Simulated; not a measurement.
# What HF and r²SCAN cost for C5H6GeN2

C5H6GeN2 (SMILES C#CC1[NH][GeH2][CH]1C#N) has 14 atoms, and is taken here as neutral and with spin multiplicity 1. A run at the r²SCAN-D4/def2-SVP level (160 basis functions) took 2.6 s, on 4 threads of an Arm Neoverse V1. Every run below took under ten seconds.

Neighbour distances include: Ge–N 1.82 Å, Ge–C 2.02 Å, C–N 1.15 to 1.47 Å, C–C 1.20 to 1.56 Å. Single points, computed with an electronic-structure code. Each one ran with 4 threads of an Arm Neoverse V1.

| Method | Basis | Energy (hartree) | Wall time | Notes |
| --- | --- | --- | --- | --- |
| r²SCAN-D4 | def2-SVP (160 functions) | −2379.85749 | 2.6 s | no search from other starts |
| HF | STO-3G (59 functions) | −2349.65228 | 0.30 s |  |

No ratio is drawn from the two times, since the runs differ in settings.

The r²SCAN-D4/def2-SVP run was launched with `dft run input.yaml --threads 4 --pin off --max-ram 7830MiB --events-out events.jsonl --progress --plain --runs-dir runs`.

Each time is the wall time of a single run on a shared host, where other jobs can slow it. The times of the program are those of a development build of December 2026. Unless noted, its times include a search for a lower state from other starts. The results hold for the settings shown, and need not be converged.
